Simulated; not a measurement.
# The cost of calculations on Ru3Rh

The system is a crystal of composition Ru3Rh. A relaxation of cell and atoms at the r²SCAN level (4 atoms, 12×12×12 k mesh) finished in 69 s, on 1 thread of a virtual AMD Turin (Zen 5). Every run below took under five minutes.

Starting cell: 4 atoms, space group Pm-3m, edges of 3.774 Å, angles of 90°, 13.44 Å³ per atom. Relaxations of cell and atoms, computed with an electronic-structure code. Settings: no spin polarisation.

| Method | Basis | k mesh | Relaxed volume (Å³/atom) | Gap (eV) | Wall time | Hardware |
| --- | --- | --- | --- | --- | --- | --- |
| PBE | PAW, 420 eV | 4×4×4 | 13.82 | none | 5.5 s | 1 thread, Arm Neoverse V2 |
| r²SCAN | PAW, 500 eV | 12×12×12 | 13.57 | none | 69 s | 1 thread, virtual AMD Turin (Zen 5) |

No cost ratio is given, since the runs differ in hardware and settings.

The r²SCAN run was launched with `dft run input.yaml --threads 1 --pin off --max-ram 3072MiB --backend cpu --events-out ev --progress --plain --runs-dir out`.

Times are wall-clock times, each measured once on a shared host, where other jobs can slow it. The times of the program are those of a development build of December 2026. Results belong to these settings; their convergence is not shown here.
